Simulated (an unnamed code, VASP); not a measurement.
# HgF2: results and run times by method

The system is a crystal of composition HgF2. A run at the G₀W₀@r²SCAN level (3 atoms, 4×4×4 k mesh) took 2.8 min in VASP, with 1 MPI rank on an Intel Xeon Platinum 8488C (Sapphire Rapids).

Cell: 3 atoms, space group Fm-3m, edges of 3.903 Å, angles of 60°, 14.02 Å³ per atom. Single points, computed with VASP 6.6.1. Settings: no spin polarisation.

| Method | Basis | k mesh | Gap (eV) | Pressure (GPa) | Wall time | Hardware | Notes |
| --- | --- | --- | --- | --- | --- | --- | --- |
| PBE | PAW (F, Hg), 600 eV | 8×8×8 | 0.91 | 7.2 | 22 s | 1 MPI rank, Intel Xeon Platinum 8375C (Ice Lake) |  |
| r²SCAN | PAW (F, Hg), 660 eV | 8×8×8 | 1.44 | 2.4 | 2.5 min | 1 MPI rank, Intel Xeon Platinum 8375C (Ice Lake) |  |
| HF | PAW (F, Hg), 520 eV | 6×6×6 | 12.58 | 6.1 | 21 min | 4 MPI ranks, Intel Xeon Platinum 8488C (Sapphire Rapids) |  |
| HSE06 | PAW (F, Hg), 520 eV | 4×4×4 | 2.85 | 3.3 | 7.9 min | 1 MPI rank, Intel Xeon Platinum 8559C (Emerald Rapids) |  |
| PBE0 | PAW (F, Hg), 520 eV | 6×6×6 | 3.60 | 3.0 | 51 min | 4 MPI ranks, AMD EPYC 7R13 (Zen 3) | also fields on a grid |
| G₀W₀@r²SCAN | PAW (F_GW, Hg_sv_GW), 500 eV | 4×4×4 | 3.16 | – | 2.8 min | 1 MPI rank, Intel Xeon Platinum 8488C (Sapphire Rapids) | 47 bands; screening to 100 eV; PRECFOCK = Fast |

No ratio to PBE is drawn for the higher levels, since the runs differ in hardware or settings. The 3.16 eV of G₀W₀@r²SCAN is a quasiparticle gap; its starting point has 1.48 eV. The times of r²SCAN, HF, HSE06 and PBE0 include a first step with PBE, which took 34 s, 3.6 s, 5.6 s and 11 s. Of the 2.8 min for G₀W₀@r²SCAN, the GW step itself took 88 s. A busy host probably lengthened the run of PBE0.

The cell is the same as above. Single points with forces and stress, run with the unnamed code. Settings: no spin polarisation.

| Method | Basis | k mesh | Gap (eV) | Pressure (GPa) | Notes |
| --- | --- | --- | --- | --- | --- |
| PBE | PAW, 420 eV | 6×6×6 | 0.94 | 6.8 |  |
| r²SCAN | PAW, 500 eV | 8×8×8 | 1.50 | 1.6 | also bands on a path |
| HF | PAW, 420 eV | 6×6×6 | 12.76 | 5.3 | also bands on a path and fields on a grid |
| PBE0 | PAW, 420 eV | 6×6×6 | 3.64 | 2.4 | also bands on a path |

No ratio to PBE is drawn for r²SCAN or PBE0, since the runs differ in hardware and settings. From PBE to PBE0 the gap goes from 0.94 to 3.64 eV.

Starting cell: 3 atoms, space group Fm-3m, edges of 3.991 Å, angles of 60°, 14.98 Å³ per atom. Relaxations of cell and atoms, computed with VASP 6.6.1. Settings: an 8×8×8 k mesh; no spin polarisation. Each run used 1 MPI rank on an Intel Xeon Platinum 8488C (Sapphire Rapids).

| Method | Basis | Relaxed volume (Å³/atom) | Gap (eV) | Wall time |
| --- | --- | --- | --- | --- |
| PBEsol | PAW (F, Hg), 600 eV | 14.23 | 0.77 | 29 s |
| r²SCAN | PAW (F, Hg), 660 eV | 14.33 | 1.44 | 4.0 min |

No cost ratio is given, since the runs differ in settings. The time of r²SCAN includes a first relaxation with PBE, which took 29 s.

Starting cell: 3 atoms, space group Fm-3m, edges of 3.922 Å, angles of 60°, 14.22 Å³ per atom. Relaxation of cell and atoms, computed with the unnamed code. Further output: fields on a grid. Settings: plane waves to 420 eV with PAW; a 6×6×6 k mesh; no spin polarisation. HSE06 result: relaxed volume 14.36 Å³/atom, gap 2.90 eV.

Each step of the G₀W₀@r²SCAN run was launched with `mpirun -np 1 vasp_std > vasp.out`.

Each time is the wall time of a single run on a shared host, where other jobs can slow it. Gaps are read on the k mesh, which can miss the band edges. The results hold for the settings shown, and need not be converged.
